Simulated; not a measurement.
# The cost of calculations on Zn4S4

Zn4S4 has 8 atoms, and is taken here as neutral and with spin multiplicity 1. A run at the MP2/def2-SVP level (196 basis functions) needed 8.0 s, on 4 threads of an Arm Neoverse V2, building on an earlier run. Every run below took under a minute.

Neighbour distances: Zn–Zn 2.54 to 2.86 Å, Zn–S 2.16 to 2.48 Å, S–S 2.11 to 2.52 Å. Single points, computed with an electronic-structure code. Settings: no search from other starts; started from an earlier run. Each run used 4 threads of an Arm Neoverse V2.

| Method | Basis | Energy (hartree) | Correlation energy (hartree) | HOMO–LUMO gap (eV) | Dipole (D) | Wall time | Notes |
| --- | --- | --- | --- | --- | --- | --- | --- |
| BLYP-D4 | def2-TZVP (340 functions) | −8710.88908 | – | 1.44 | – | 8.5 s |  |
| PBE-D4 | def2-TZVP (340 functions) | −8708.78214 | – | 1.43 | 2.90 | 10 s | also forces |
| r²SCAN-D4 | def2-TZVP (340 functions) | −8710.31677 | – | 1.49 | – | 22 s |  |
| PBE0-D4 | def2-TZVP (340 functions) | −8708.93986 | – | 2.41 | – | 23 s |  |
| r²SCAN0-D4 | def2-TZVP (340 functions) | −8710.12424 | – | 2.45 | – | 31 s |  |
| MP2 | def2-SVP (196 functions) | −8701.56173 | −1.73854 | – | – | 8.0 s | 56 frozen orbitals |

No ratio to PBE-D4/def2-TZVP is drawn for the higher levels, since the runs differ in settings.

The MP2/def2-SVP run was launched with `dft run in.yaml --threads 4 --pin off --events-out ev --progress --plain --max-ram 4787MiB`.

Each time is the wall time of a single run on a shared host, where other jobs can slow it. The times of the program are those of a development build of December 2026. Results belong to these settings; their convergence is not shown here.
